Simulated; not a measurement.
# Mg2HgTe3: results and run times by method

The system is a crystal of composition Mg2HgTe3. A relaxation of cell and atoms at the r²SCAN level (12 atoms, 8×8×2 k mesh) needed 3.3 min, on 2 threads of an AMD EPYC 9R45 (Zen 5).

Starting cell: 12 atoms, space group P-4m2, edges of 4.597, 4.597 and 19.503 Å, angles of 90°, 34.34 Å³ per atom. Relaxation of cell and atoms, computed with an electronic-structure code. Further output: populations. Settings: plane waves to 500 eV with PAW; an 8×8×2 k mesh; no spin polarisation. r²SCAN took 3.3 min on 2 threads of an AMD EPYC 9R45 (Zen 5). Result: relaxed volume 34.35 Å³/atom, gap 1.14 eV.

Starting cell: 6 atoms, space group P3m1, edges of 4.637, 4.637 and 11.359 Å, angles of 90°, 90° and 120°, 35.26 Å³ per atom. Relaxation of cell and atoms, computed with an electronic-structure code. Further output: populations. Settings: plane waves to 420 eV with PAW; a 12×12×4 k mesh; no spin polarisation. PBE took 2.6 min on 2 threads of an Arm Neoverse V2. Result: relaxed volume 35.24 Å³/atom, gap 0.54 eV.

The r²SCAN run was launched with `dft run input.yaml --threads 2 --pin off --max-ram 5120MiB --backend cpu --events-out ev --progress --plain --runs-dir out`.

Each time is the wall time of a single run on a host shared with other jobs, which makes it rough. The times of the program are those of a development build of December 2026. Gaps are read on the k mesh, which can miss the band edges. The results hold for the settings shown, and need not be converged.
